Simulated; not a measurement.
# What r²SCAN and CCSD(T) cost for C4H3BrF2O

C4H3BrF2O (SMILES FC1=C(Br)C(F)OC1) has 11 atoms, and is taken here as neutral and with spin multiplicity 1. A run at the CCSD(T)/def2-SVP level (145 basis functions) took 53 s, on 4 threads of an Arm Neoverse V1. Every run below took under a minute.

Neighbour distances include: C–Br 1.85 Å, C–F 1.31 to 1.37 Å, C–O 1.39 to 1.41 Å, C–C 1.33 to 1.50 Å. Single points, computed with an electronic-structure code. Each run used 4 threads of an Arm Neoverse V1.

| Method | Basis | Energy (hartree) | Correlation energy (hartree) | HOMO–LUMO gap (eV) | Dipole (D) | Wall time | Notes |
| --- | --- | --- | --- | --- | --- | --- | --- |
| PBE0 | def2-SVPD (214 functions) | −3001.91177 | – | 7.01 | 1.81 | 7.5 s | also forces |
| MP2 | def2-TZVPP (307 functions) | −3001.13724 | −1.62868 | – | – | 9.9 s | 16 frozen orbitals |
| CCSD(T) | def2-SVP (145 functions) | −3000.03960 | −1.36278 | – | – | 53 s | 16 frozen orbitals |

No ratio to PBE0/def2-SVPD is drawn for MP2/def2-TZVPP or CCSD(T)/def2-SVP, since the runs differ in settings.

Another geometry was used too. Neighbour distances include: C–Br 1.86 Å, C–F 1.32 to 1.39 Å, C–O 1.38 to 1.42 Å, C–C 1.33 to 1.51 Å. Single point, computed with an electronic-structure code. Settings: def2-SVP (145 functions); no search from other starts. r²SCAN-D4 took 2.2 s on 4 threads of an Arm Neoverse V1. Result: energy −3002.40049 hartree.

The CCSD(T)/def2-SVP run was launched with `dft run input.yaml --threads 4 --pin off --max-ram 7830MiB --events-out events.jsonl --progress --plain --runs-dir runs`.

Times are wall-clock times, each measured once on a host shared with other jobs, which makes it rough. The program was a development build of December 2026, and later builds may differ in speed. Unless noted, its times include a search for a lower state from other starts. The results hold for the settings shown, and need not be converged.
